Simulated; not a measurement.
# What r²SCAN and HSE06 cost for MgBSi63

The system is a supercell of composition MgBSi63 with a charge of +1 per cell. A run at the HSE06 level (65 atoms, 1×1×1 shifted k mesh) took 11 s, on one NVIDIA GB200 GPU and 8 threads of an Arm Neoverse V2. Every run below took under a minute.

Cell: 65 atoms, edges of 10.866 Å, angles of 90°, 19.74 Å³ per atom. Single points with forces, populations and analysis of states, computed with an electronic-structure code. Settings: a 1×1×1 shifted k mesh; no spin polarisation; symmetry off. Each run used one NVIDIA GB200 GPU and 8 threads of an Arm Neoverse V2.

| Method | Basis | Gap (eV) | Largest force (eV/Å) | Wall time |
| --- | --- | --- | --- | --- |
| r²SCAN | PAW, 500 eV | 1.31 | 0.120 | 3.2 s |
| HSE06 | PAW, 420 eV | 1.71 | 0.088 | 11 s |

No cost ratio is given, since the runs differ in settings.

Starting cell: 65 atoms, edges of 10.866 Å, angles of 90°, 19.74 Å³ per atom. Its atoms' positions may differ from those above. Relaxation of the atoms, computed with an electronic-structure code. Further output: populations and analysis of states. Settings: plane waves to 420 eV with PAW; a 1×1×1 shifted k mesh; no spin polarisation; symmetry off. HSE06 took 13 s on one NVIDIA GB200 GPU and 8 threads of an Arm Neoverse V2. Result: gap 1.71 eV.

The HSE06 (single point) run was launched with `dft run in.yaml --threads 8 --pin off --max-ram 118750MiB --runs-dir r --events-out ev --progress --plain --backend cuda --devices 0, --max-vram 170GiB`.

Times are wall-clock times, each measured once on a shared host, where other jobs can slow it. Other jobs may have used the GPU too. The times of the program are those of a development build of December 2026. Gaps lie between the cell's highest filled and lowest empty level on the k mesh. Results belong to these settings; their convergence is not shown here.
